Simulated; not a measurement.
Sn35Se36: results and run times by method

The system is a supercell of composition Sn35Se36 with a charge of −1 per cell. A run at the HSE06 level (71 atoms, 1×1×1 shifted k mesh) finished in 2.3 min, on one NVIDIA H100 GPU and 4 threads of an AMD EPYC 7R13 (Zen 3), building on an earlier run. Every run below took under five minutes.

Cell: 71 atoms, edges of 11.812, 12.624 and 13.676 Å, angles of 90°, 28.72 Å³ per atom. Single points with forces, computed with an electronic-structure code. Settings: spin-polarised; total moment held. Each run used one NVIDIA H100 GPU and 4 threads of an AMD EPYC 7R13 (Zen 3).

Method  Basis                         k mesh         Gap (eV)  Largest force (eV/Å)  Net moment (μB)  Wall time  Notes
PBE     PAW (an earlier set), 420 eV  2×2×2 shifted  0.01      0.073                 1.00             51 s       started from an earlier run; also populations, field gradients and analysis of states
r²SCAN  PAW (an earlier set), 500 eV  1×1×1 shifted  0.08      0.251                 1.00             10 s
HSE06   PAW (an earlier set), 420 eV  1×1×1 shifted  –         0.265                 –                2.3 min    started from an earlier run; also populations, field gradients and analysis of states

No ratio to PBE is drawn for r²SCAN or HSE06, since the runs differ in settings. At one k point in this cell, the results of HSE06 may be off.

Each time is the wall time of a single run on a host shared with other jobs, which makes it rough. Other jobs may have used the GPU too. The program was a development build of December 2026, and later builds may differ in speed. With spin, its times can include a search for a lower state. Gaps lie between the cell's highest filled and lowest empty level on the k mesh. The results hold for the settings shown, and need not be converged.
